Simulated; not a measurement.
# Mg32S32O at 2 levels of theory: results, times and hardware

The system is a supercell of composition Mg32S32O with a charge of −1 per cell. A run at the HSE06 level (65 atoms, 1×1×1 shifted k mesh) finished in 76 s, on one NVIDIA H100 GPU and 4 threads of an AMD EPYC 7R13 (Zen 3). Every run below took under five minutes.

Cell: 65 atoms, edges of 11.303 Å, angles of 90°, 22.22 Å³ per atom. Single points with forces, populations and analysis of states, computed with an electronic-structure code. Settings: a 1×1×1 shifted k mesh; spin-polarised; symmetry off. Hardware for each run: one NVIDIA H100 GPU and 4 threads of an AMD EPYC 7R13 (Zen 3).

| Method | Basis | Gap (eV) | Largest force (eV/Å) | Net moment (μB) | Wall time |
| --- | --- | --- | --- | --- | --- |
| r²SCAN | PAW, 500 eV | 0.85 | 0.095 | 1.00 | 20 s |
| HSE06 | PAW, 420 eV | 1.61 | 0.180 | 1.00 | 76 s |

No cost ratio is given, since the runs differ in settings.

The HSE06 run was launched with `dft run in.yaml --threads 4 --pin off --max-ram 42750MiB --runs-dir r --events-out ev --progress --plain --backend cuda --devices 0, --max-vram 37GiB`.

Each time is the wall time of a single run on a host shared with other jobs, which makes it rough. Other jobs may have used the GPU too. The program was a development build of December 2026, and later builds may differ in speed. With spin, its times can include a search for a lower state. Gaps lie between the cell's highest filled and lowest empty level on the k mesh. Results belong to these settings; their convergence is not shown here.
